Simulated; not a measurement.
# C63Se at 2 levels of theory: results, times and hardware

The system is a supercell of composition C63Se with a charge of +2 per cell. A run at the HSE06 level (64 atoms, 1×1×1 shifted k mesh) took 44 s, on 7 threads of an Arm Neoverse V2. Every run below took under a minute.

Cell: 64 atoms, edges of 7.108 Å, angles of 90°, 5.61 Å³ per atom. Single point with forces, populations and analysis of states, computed with an electronic-structure code. Settings: plane waves to 420 eV with PAW; a 1×1×1 shifted k mesh; no spin polarisation; symmetry off. HSE06 took 44 s on 7 threads of an Arm Neoverse V2. Result: largest force 0.324 eV/Å.

At one k point in this cell, the results of HSE06 may be off.

Starting cell: 64 atoms, edges of 7.108 Å, angles of 90°, 5.61 Å³ per atom. Its atoms' positions may differ from those above. Relaxation of the atoms, computed with an electronic-structure code. Further output: populations. Settings: plane waves to 420 eV with PAW; a 1×1×1 shifted k mesh; no spin polarisation; symmetry off. PBEsol took 13 s on 7 threads of an Arm Neoverse V2. Result: gap 4.34 eV.

The HSE06 run was launched with `dft run in.yaml --threads 7 --pin off --max-ram 13300MiB --runs-dir r --events-out ev --progress --plain`.

Each time is the wall time of a single run on a host shared with other jobs, which makes it rough. The program was a development build of December 2026, and later builds may differ in speed. Gaps lie between the cell's highest filled and lowest empty level on the k mesh. The 1×1×1 mesh is coarse, and a denser one would cost more. Results belong to these settings; their convergence is not shown here.
